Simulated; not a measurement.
# The cost of calculations on CHAlO

CHAlO has 4 atoms, and is taken here as neutral and with spin multiplicity 1. A run at the CCSDT(Q)/cc-pVTZ level (108 basis functions) needed 11 s, on one NVIDIA H100 GPU and 2 threads of an AMD EPYC 7R13 (Zen 3). Every run below took under a minute.

Neighbour distances: Al–C 1.93 Å, C–O 1.15 Å, Al–H 1.58 Å. Single points, run with an electronic-structure code.

| Method | Basis | Energy (hartree) | Correlation energy (hartree) | Dipole (D) | Wall time | Hardware | Notes |
| --- | --- | --- | --- | --- | --- | --- | --- |
| PBE | cc-pVDZ (51 functions) | −356.02760 | – | – | 8.5 s | 1 thread, Arm Neoverse V1 | unrestricted |
| B97M-V | cc-pVDZ (51 functions) | −356.21233 | – | – | 34 s | 1 thread, Arm Neoverse V1 | unrestricted |
| r²SCAN | cc-pVDZ (51 functions) | −356.20270 | – | 0.32 | 19 s | 1 thread, Arm Neoverse V1 | unrestricted; also forces |
| HF | cc-pVDZ (51 functions) | −355.16841 | – | – | 2.9 s | 1 thread, Arm Neoverse V1 | unrestricted |
| B3LYP | cc-pVDZ (51 functions) | −356.30753 | – | – | 7.0 s | 1 thread, Arm Neoverse V1 | unrestricted |
| PBE0 | cc-pVDZ (51 functions) | −356.04259 | – | 0.56 | 6.0 s | 1 thread, Arm Neoverse V1 | unrestricted; also forces |
| ωB97M-V | cc-pVDZ (51 functions) | −356.23306 | – | 1.32 | 17 s | 1 thread, Arm Neoverse V1 | unrestricted; also forces |
| PBE-QIDH | cc-pVDZ (51 functions) | −355.89799 | – | – | 16 s | 1 thread, Arm Neoverse V1 | 7 frozen orbitals; unrestricted |
| MP2 | cc-pVDZ (51 functions) | −355.50745 | −0.33903 | – | 4.3 s | 1 thread, Arm Neoverse V1 | 7 frozen orbitals; unrestricted |
| RPA@PBE | cc-pVDZ (51 functions) | −355.70993 | −0.57746 | – | 11 s | 1 thread, Arm Neoverse V1 | 7 frozen orbitals; unrestricted |
| MRCISD+Q(8,8) | cc-pVDZ (51 functions) | −355.55380 | – | – | 16 s | 1 thread, Arm Neoverse V1 | frozen core |
| CCSD(T) | cc-pVDZ (51 functions) | −355.55459 | −0.40031 | – | 3.1 s | 1 thread, Arm Neoverse V1 | 7 frozen orbitals; also forces |
| CCSD(T) | def2-QZVPP (214 functions) | −355.72096 | −0.51072 | – | 43 s | 1 thread, Arm Neoverse V2 | 7 frozen orbitals |
| CCSDT(Q) | cc-pVDZ (51 functions) | −355.55783 | −0.40354 | – | 19 s | 1 thread, Arm Neoverse V1 | 7 frozen orbitals |
| CCSDT(Q) | cc-pVTZ (108 functions) | −355.68366 | −0.48705 | – | 11 s | 1 × NVIDIA H100 + 2 threads, AMD EPYC 7R13 (Zen 3) | 7 frozen orbitals |

At the same numerical settings on the same kind of machine, CCSDT(Q)/cc-pVDZ took about 1.2 times as long as MRCISD+Q(8,8)/cc-pVDZ. No ratio to MRCISD+Q(8,8)/cc-pVDZ is drawn for CCSD(T)/cc-pVDZ, CCSD(T)/def2-QZVPP or CCSDT(Q)/cc-pVTZ, since the runs differ in hardware or settings. ⟨S²⟩ of the unrestricted determinant reaches 0.96, against 0.00 for a pure spin state. CCSDT(Q)/cc-pVDZ lies 3.24 millihartree below CCSD(T)/cc-pVDZ.

The CCSDT(Q)/cc-pVTZ run was launched with `dft run in.yaml --threads 2 --pin off --events-out ev --progress --plain --max-ram 15360MiB --backend cuda --devices 0, --max-vram 18GiB`.

Times are wall-clock times, each measured once on a shared host, where other jobs can slow it. Other jobs may have used the GPU too. The program was a development build of December 2026, and later builds may differ in speed. Unless noted, its times include a search for a lower state from other starts. Results belong to these settings; their convergence is not shown here.
